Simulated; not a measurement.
# The cost of calculations on GaH2SO2F

GaH2SO2F (SMILES O[S][Ga]([OH])[F]) has 7 atoms, and is taken here as neutral and with spin multiplicity 1. A run at the CCSD(T)/def2-SVP level (102 basis functions) needed 35 s, on 1 thread of an Intel Xeon at 2.5 GHz (Skylake/Cascade Lake). Every run below took under a minute.

Neighbour distances include: Ga–S 2.22 Å, Ga–F 1.76 Å, Ga–O 1.79 Å, S–O 1.71 Å. Single points, run with an electronic-structure code. Each run used 1 thread of an Intel Xeon at 2.5 GHz (Skylake/Cascade Lake).

| Method | Basis | Energy (hartree) | Correlation energy (hartree) | HOMO–LUMO gap (eV) | Dipole (D) | Wall time | Notes |
| --- | --- | --- | --- | --- | --- | --- | --- |
| PBE0 | def2-TZVPD (238 functions) | −2574.10488 | – | 6.07 | 1.59 | 39 s | also forces |
| MP2 | def2-TZVPP (211 functions) | −2572.43985 | −1.12706 | – | – | 22 s | 17 frozen orbitals |
| CCSD(T) | def2-SVP (102 functions) | −2571.52998 | −0.93381 | – | – | 35 s | 17 frozen orbitals |

No ratio to PBE0/def2-TZVPD is drawn for MP2/def2-TZVPP or CCSD(T)/def2-SVP, since the runs differ in settings.

Another geometry was used too. Neighbour distances include: Ga–S 2.25 Å, Ga–F 1.78 Å, Ga–O 1.75 Å, S–O 1.66 Å. Single point, computed with an electronic-structure code. Settings: def2-SVP (102 functions); no search from other starts. r²SCAN-D4 took 5.1 s on 1 thread of an Intel Xeon at 2.5 GHz (Skylake/Cascade Lake). Result: energy −2573.88989 hartree.

The CCSD(T)/def2-SVP run was launched with `dft run input.yaml --threads 1 --pin off --max-ram 2610MiB --events-out events.jsonl --progress --plain --runs-dir runs`.

Each time is the wall time of a single run on a host shared with other jobs, which makes it rough. The program was a development build of December 2026, and later builds may differ in speed. Unless noted, its times include a search for a lower state from other starts. The results hold for the settings shown, and need not be converged.
